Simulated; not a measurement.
# How long does r²SCAN take for C6H9NS?

C6H9NS (SMILES CCNc1cccs1) has 17 atoms, and is taken here as neutral and with spin multiplicity 1. A run at the r²SCAN-D4/def2-SVP level (161 basis functions) finished in 2.6 s, on 4 threads of an Arm Neoverse V1.

Neighbour distances include: C–S 1.73 to 1.74 Å, C–N 1.37 to 1.45 Å, C–C 1.35 to 1.53 Å, N–H 1.01 Å. Single points, computed with an electronic-structure code. Each run used 4 threads of an Arm Neoverse V1.
- r²SCAN-D4 (def2-SVP, 161 functions; no search from other starts): 2.6 s; energy −686.45251 hartree
- HF (STO-3G, 53 functions): 0.26 s; energy −676.56400 hartree

No cost ratio is given, since the runs differ in settings.

The r²SCAN-D4/def2-SVP run was launched with `dft run input.yaml --threads 4 --pin off --max-ram 7830MiB --events-out events.jsonl --progress --plain --runs-dir runs`.

Each time is the wall time of a single run on a shared host, where other jobs can slow it. The times of the program are those of a development build of December 2026. Unless noted, its times include a search for a lower state from other starts. Results belong to these settings; their convergence is not shown here.
